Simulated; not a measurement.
CH2Si2 at 2 levels of theory: results, times and hardware

CH2Si2 (SMILES C1[Si]#[Si]1) has 5 atoms, and is taken here as neutral and with spin multiplicity 3, which need not be its ground state. A run at the r²SCAN-D4/def2-SVP level (60 basis functions) took 2.2 s, on 1 thread of an Arm Neoverse V2. Every run below took under ten seconds.

Neighbour distances: Si–Si 2.27 Å, Si–C 1.95 Å, C–H 1.09 Å. Single points, computed with an electronic-structure code. Settings: unrestricted. Each one ran with 1 thread of an Arm Neoverse V2.

Method     Basis                    Energy (hartree)  Wall time  Notes
r²SCAN-D4  def2-SVP (60 functions)  −617.87192        2.2 s      no search from other starts
HF         STO-3G (25 functions)    −609.60273        0.34 s

No cost ratio is given, since the runs differ in settings.

The r²SCAN-D4/def2-SVP run was launched with:
    dft run input.yaml --threads 1 --pin off --max-ram 2610MiB --events-out events.jsonl --progress --plain --runs-dir runs

Each time is the wall time of a single run on a host shared with other jobs, which makes it rough. The times of the program are those of a development build of December 2026. Unless noted, its times include a search for a lower state from other starts. The results hold for the settings shown, and need not be converged.
